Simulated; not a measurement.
# ScSn31O64: results and run times by method

The system is a supercell of composition ScSn31O64. A run at the HSE06 level (96 atoms, 1×1×1 k mesh) took 83 s, on one NVIDIA H100 GPU and 4 threads of an AMD EPYC 7R13 (Zen 3), building on an earlier run. Every run below took under five minutes.

Cell: 96 atoms, edges of 11.626, 11.626 and 13.654 Å, angles of 54°, 54° and 71.9°, 12.58 Å³ per atom. Single points with forces, run with an electronic-structure code. Settings: a 1×1×1 k mesh; spin-polarised; total moment held. Each one ran with one NVIDIA H100 GPU and 4 threads of an AMD EPYC 7R13 (Zen 3).

| Method | Basis | Gap (eV) | Largest force (eV/Å) | Net moment (μB) | Wall time | Notes |
| --- | --- | --- | --- | --- | --- | --- |
| PBE | PAW (an earlier set), 420 eV | 0.06 | 0.011 | 1.00 | 4.9 s | started from an earlier run |
| r²SCAN | PAW (an earlier set), 500 eV | 0.10 | 0.304 | 1.00 | 8.5 s |  |
| HSE06 | PAW (an earlier set), 420 eV | 0.36 | 0.264 | 1.00 | 83 s | started from an earlier run; also populations, field gradients and analysis of states |

No ratio to PBE is drawn for r²SCAN or HSE06, since the runs differ in settings. The gap is 0.30 eV wider with HSE06 than with PBE. At one k point in this cell, the results of HSE06 may be off.

Times are wall-clock times, each measured once on a shared host, where other jobs can slow it. Other jobs may have used the GPU too. The program was a development build of December 2026, and later builds may differ in speed. With spin, its times can include a search for a lower state. Gaps lie between the cell's highest filled and lowest empty level on the k mesh. The results hold for the settings shown, and need not be converged.
